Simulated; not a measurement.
# In2Ga: results and run times by method

In2Ga has 3 atoms, and is taken here with a charge of −1 and with spin multiplicity 5, which need not be its ground state. A run at the RPA@PBE/def2-TZVPD level (166 basis functions) took 2.1 s, on 4 threads of an AMD EPYC 9R45 (Zen 5), building on an earlier run.

Neighbour distances: In–In 3.04 Å, In–Ga 2.87 Å. Single points, run with an electronic-structure code. Settings: def2-TZVPD (166 functions); unrestricted; no search from other starts; core potential; started from an earlier run. Each run used 4 threads of an AMD EPYC 9R45 (Zen 5).

| Method | Energy (hartree) | Correlation energy (hartree) | Wall time | Notes |
| --- | --- | --- | --- | --- |
| BLYP-D4 | −2305.19300 | – | 1.1 s |  |
| PBE-D4 | −2304.91955 | – | 1.0 s |  |
| r²SCAN-D4 | −2305.32568 | – | 2.0 s |  |
| HF | −2301.73100 | – | 1.6 s |  |
| PBE0-D4 | −2304.94556 | – | 1.6 s |  |
| r²SCANh-D4 | −2305.28718 | – | 2.7 s |  |
| PBE-QIDH | −2304.18159 | – | 2.4 s | 17 frozen orbitals |
| MP2 | −2302.48904 | −0.75799 | 1.7 s | 17 frozen orbitals |
| RPA@PBE | −2302.73980 | −1.06311 | 2.1 s | 17 frozen orbitals |

No ratio to PBE-D4 is drawn for the higher levels, because of a start from an earlier run. The highest filled level lies above zero in at least one run, where the extra charge is then held only by the finite basis.

The RPA@PBE run was launched with `dft run in.yaml --threads 4 --pin off --events-out ev --progress --plain --max-ram 3916MiB`.

Times are wall-clock times, each measured once on a shared host, where other jobs can slow it. The program was a development build of December 2026, and later builds may differ in speed. Results belong to these settings; their convergence is not shown here.
